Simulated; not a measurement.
# How long does CCSD(T) take for C4H8Sn?

C4H8Sn (SMILES C1=C[CH2][SnH2][CH2]1) has 13 atoms, and is taken here as neutral and with spin multiplicity 1. A run at the CCSD(T)/def2-SVP level (122 basis functions) took 9.6 s, on 2 threads of an Intel Xeon 6975P-C (Granite Rapids). Every run below took under ten seconds.

Neighbour distances: Sn–C 2.17 Å, C–C 1.34 to 1.50 Å, Sn–H 1.72 Å, C–H 1.10 Å. Single points, computed with an electronic-structure code. Settings: core potential. Hardware for each run: 2 threads of an Intel Xeon 6975P-C (Granite Rapids).
- PBE0 (def2-SVPD, 176 functions; also forces): 4.5 s; energy −371.19345 hartree, HOMO–LUMO gap 7.26 eV, dipole 0.22 D
- MP2 (def2-TZVPP, 286 functions; 8 frozen orbitals): 7.2 s; energy −370.48813 hartree, correlation energy −1.00080 hartree
- CCSD(T) (def2-SVP, 122 functions; 8 frozen orbitals): 9.6 s; energy −370.05321 hartree, correlation energy −0.74674 hartree

No ratio to PBE0/def2-SVPD is drawn for MP2/def2-TZVPP or CCSD(T)/def2-SVP, since the runs differ in settings.

Another geometry was used too. Neighbour distances: Sn–C 2.18 Å, C–C 1.32 to 1.49 Å, Sn–H 1.68 Å, C–H 1.08 to 1.09 Å. Single point, run with an electronic-structure code. Settings: def2-SVP (122 functions); no search from other starts; core potential. r²SCAN-D4 took 1.3 s on 2 threads of an Intel Xeon 6975P-C (Granite Rapids). Result: energy −371.34778 hartree, HOMO–LUMO gap 6.09 eV.

The CCSD(T)/def2-SVP run was launched with `dft run input.yaml --threads 2 --pin off --max-ram 5220MiB --events-out events.jsonl --progress --plain --runs-dir runs`.

Times are wall-clock times, each measured once on a host shared with other jobs, which makes it rough. The program was a development build of December 2026, and later builds may differ in speed. Unless noted, its times include a search for a lower state from other starts. Results belong to these settings; their convergence is not shown here.
